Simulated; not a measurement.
How long does CCSD(T) take for SiSbNH2ClF?

SiSbNH2ClF (SMILES [NH2+]=[Si](F)[Sb][Cl]) has 7 atoms, and is taken here with a charge of +1 and with spin multiplicity 2. A run at the CCSD(T)/def2-SVP level (100 basis functions) needed 33 s, on 2 threads of an Intel Xeon Platinum 8259CL (Cascade Lake). Every run below took under a minute.

Neighbour distances include: Sb–Cl 2.36 Å, Si–Sb 2.58 Å, Si–F 1.59 Å, Si–N 1.65 Å. Single points, run with an electronic-structure code. Settings: unrestricted; core potential. Hardware for each run: 2 threads of an Intel Xeon Platinum 8259CL (Cascade Lake).

Method   Basis                       Energy (hartree)  Correlation energy (hartree)  Wall time  Notes
MP2      def2-TZVPP (224 functions)  −1143.78788       −1.05883                      17 s       16 frozen orbitals
CCSD(T)  def2-SVP (100 functions)    −1142.96111       −0.71201                      33 s       16 frozen orbitals

No ratio is drawn from the two times, since the runs differ in settings.

Another geometry was used too. Neighbour distances include: Sb–Cl 2.33 Å, Si–Sb 2.68 Å, Si–F 1.60 Å, Si–N 1.68 Å. Single point, computed with an electronic-structure code. Settings: def2-SVP (100 functions); unrestricted; no search from other starts; core potential. r²SCAN-D4 took 4.2 s on 2 threads of an Intel Xeon Platinum 8259CL (Cascade Lake). Result: energy −1145.18038 hartree.

The CCSD(T)/def2-SVP run was launched with:
    dft run input.yaml --threads 2 --pin off --max-ram 4350MiB --events-out events.jsonl --progress --plain --runs-dir runs

Times are wall-clock times, each measured once on a shared host, where other jobs can slow it. The times of the program are those of a development build of December 2026. Unless noted, its times include a search for a lower state from other starts. Results belong to these settings; their convergence is not shown here.
